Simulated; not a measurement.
C3H5F3O: results and run times by method

C3H5F3O (SMILES FCOCC(F)F) has 12 atoms, and is taken here as neutral and with spin multiplicity 1. A run at the CCSD(T)/def2-TZVPP level (287 basis functions) finished in 5.5 s, on one NVIDIA H100 GPU and 2 threads of an AMD EPYC 7R13 (Zen 3). Every run below took under ten seconds.

Neighbour distances: C–F 1.35 to 1.38 Å, C–O 1.37 to 1.41 Å, C–C 1.51 Å, C–H 1.09 Å. Single points, run with an electronic-structure code. Hardware for each run: one NVIDIA H100 GPU and 2 threads of an AMD EPYC 7R13 (Zen 3).

Method     Basis                       Energy (hartree)  Correlation energy (hartree)  HOMO–LUMO gap (eV)  Dipole (D)  Wall time  Notes
PBE-D4     def2-TZVPP (287 functions)  −491.77340        –                             7.66                0.95        2.1 s      also forces
r²SCAN-D4  def2-TZVPP (287 functions)  −492.05414        –                             8.53                1.00        2.4 s      also forces
PBE0-D4    def2-TZVPP (287 functions)  −491.78336        –                             10.28               –           1.8 s
ωB97M-V    def2-TZVPP (287 functions)  −492.13570        –                             14.21               1.02        3.7 s      also forces
ωB97X-V    def2-TZVPP (287 functions)  −492.12588        –                             14.71               –           3.1 s
B2PLYP     def2-TZVPP (287 functions)  −491.96857        –                             –                   –           2.2 s      7 frozen orbitals
MP2        def2-QZVPP (549 functions)  −491.51978        −1.60281                      –                   –           3.5 s      7 frozen orbitals
CCSD(T)    def2-TZVPP (287 functions)  −491.45297        −1.55757                      –                   –           5.5 s      7 frozen orbitals

No ratio to PBE-D4/def2-TZVPP is drawn for the higher levels, because of different settings or a GPU on a shared host.

Another geometry was used too. Neighbour distances: C–F 1.35 to 1.38 Å, C–O 1.37 to 1.41 Å, C–C 1.51 Å, C–H 1.09 to 1.10 Å. Single points, run with an electronic-structure code. Settings: def2-TZVPP (287 functions). Hardware for each run: 4 threads of an Arm Neoverse V2.

Method   Energy (hartree)  Correlation energy (hartree)  HOMO–LUMO gap (eV)  Wall time  Notes
LDA      −488.76636        –                             7.25                1.3 s
RPA@PBE  −492.08936        −2.28266                      –                   6.5 s      7 frozen orbitals

On like hardware and at like settings, RPA@PBE took about 5.0 times as long as LDA.

The CCSD(T)/def2-TZVPP run was launched with:
    dft run in.yaml --threads 2 --pin off --events-out ev --progress --plain --max-ram 22528MiB --backend cuda --devices 0, --max-vram 18GiB

Times are wall-clock times, each measured once on a shared host, where other jobs can slow it. Other jobs may have used the GPU too. The times of the program are those of a development build of December 2026. Unless noted, its times include a search for a lower state from other starts. Results belong to these settings; their convergence is not shown here.
